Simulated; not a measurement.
# The cost of calculations on C28H12CoN4

C28H12CoN4 has 45 atoms, and is taken here with a charge of +1 and with spin multiplicity 3, which need not be its ground state. A run at the B3LYP-D4/def2-SVP level (539 basis functions) took 54 s, on one NVIDIA H100 GPU and 2 threads of an AMD EPYC 7R13 (Zen 3), building on an earlier run. Every run below took under five minutes.

Neighbour distances: Co–N 1.98 Å, C–N 1.38 Å, C–C 1.23 to 1.44 Å, C–H 1.08 to 1.09 Å. Single points, run with an electronic-structure code. Settings: def2-SVP (539 functions); unrestricted; no search from other starts; density fitting; started from an earlier run. Each run used one NVIDIA H100 GPU and 2 threads of an AMD EPYC 7R13 (Zen 3).

| Method | Energy (hartree) | Wall time |
| --- | --- | --- |
| PBE-D4 | −2672.79290 | 41 s |
| r²SCAN-D4 | −2673.78286 | 61 s |
| B3LYP-D4 | −2674.56801 | 54 s |
| BHLYP-D4 | −2673.64396 | 80 s |
| LC-ωPBE | −2673.19205 | 45 s |

No ratio to PBE-D4 is drawn for the higher levels, because of a start from an earlier run. ⟨S²⟩ of the unrestricted determinant reaches 3.19, against 2.00 for a pure spin state.

The B3LYP-D4 run was launched with `dft run in.yaml --threads 2 --pin off --events-out ev --progress --plain --max-ram 32768MiB --backend cuda --devices 0, --max-vram 18GiB`.

Times are wall-clock times, each measured once on a host shared with other jobs, which makes it rough. Other jobs may have used the GPU too. The program was a development build of December 2026, and later builds may differ in speed. Results belong to these settings; their convergence is not shown here.
